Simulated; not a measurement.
# C5H3NO: results and run times by method

C5H3NO (SMILES N#CC#CCC=O) has 10 atoms, and is taken here as neutral and with spin multiplicity 1. A run at the CCSD(T)/def2-SVP level (113 basis functions) needed 27 s, on 2 threads of an Intel Xeon at 2.5 GHz (Skylake/Cascade Lake). Every run below took under a minute.

Neighbour distances: C–O 1.19 Å, C–N 1.16 Å, C–C 1.21 to 1.52 Å, C–H 1.11 to 1.12 Å. Single points, run with an electronic-structure code. Each one ran with 2 threads of an Intel Xeon at 2.5 GHz (Skylake/Cascade Lake).
- PBE0 (def2-SVPD, 167 functions; also forces): 11 s; energy −321.61149 hartree, HOMO–LUMO gap 6.63 eV, dipole 6.28 D
- MP2 (def2-TZVPP, 259 functions; 7 frozen orbitals): 20 s; energy −321.61114 hartree, correlation energy −1.17927 hartree
- CCSD(T) (def2-SVP, 113 functions; 7 frozen orbitals): 27 s; energy −321.09861 hartree, correlation energy −1.03656 hartree

No ratio to PBE0/def2-SVPD is drawn for MP2/def2-TZVPP or CCSD(T)/def2-SVP, since the runs differ in settings.

Another geometry was used too. Neighbour distances: C–O 1.19 Å, C–N 1.15 Å, C–C 1.21 to 1.52 Å, C–H 1.09 to 1.11 Å. Single point, computed with an electronic-structure code. Settings: def2-SVP (113 functions); no search from other starts. r²SCAN-D4 took 3.6 s on 2 threads of an Intel Xeon at 2.5 GHz (Skylake/Cascade Lake). Result: energy −321.78439 hartree, HOMO–LUMO gap 4.29 eV.

The CCSD(T)/def2-SVP run was launched with `dft run input.yaml --threads 2 --pin off --max-ram 5220MiB --events-out events.jsonl --progress --plain --runs-dir runs`.

Each time is the wall time of a single run on a shared host, where other jobs can slow it. The times of the program are those of a development build of December 2026. Unless noted, its times include a search for a lower state from other starts. The results hold for the settings shown, and need not be converged.
